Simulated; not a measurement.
# The cost of calculations on Be3GaSb3

The system is a crystal of composition Be3GaSb3. A relaxation of cell and atoms at the r²SCAN+rVV10 level (7 atoms, 4×6×4 k mesh) took 3.2 min, on 4 threads of an Arm Neoverse V1.

Starting cell: 7 atoms, space group Pm, edges of 5.179, 3.896 and 6.800 Å, angles of 90°, 93.7° and 90°, 19.56 Å³ per atom. Relaxation of cell and atoms, computed with an electronic-structure code. Settings: plane waves to 500 eV with PAW; a 4×6×4 k mesh; no spin polarisation. r²SCAN+rVV10 took 3.2 min on 4 threads of an Arm Neoverse V1. Result: relaxed volume 20.04 Å³/atom, no gap.

Starting cell: 7 atoms, space group Pm, edges of 6.014, 3.653 and 6.321 Å, angles of 90°, 90.6° and 90°, 19.84 Å³ per atom. Relaxation of cell and atoms, run with an electronic-structure code. Settings: plane waves to 420 eV with PAW; a 4×6×4 k mesh; no spin polarisation. PBEsol took 2.0 min on 4 threads of an Arm Neoverse V1. Result: relaxed volume 19.56 Å³/atom, no gap.

The r²SCAN+rVV10 run was launched with `dft run input.yaml --threads 4 --pin off --max-ram 4608MiB --backend cpu --events-out ev --progress --plain --runs-dir out`.

Times are wall-clock times, each measured once on a shared host, where other jobs can slow it. The program was a development build of December 2026, and later builds may differ in speed. Results belong to these settings; their convergence is not shown here.
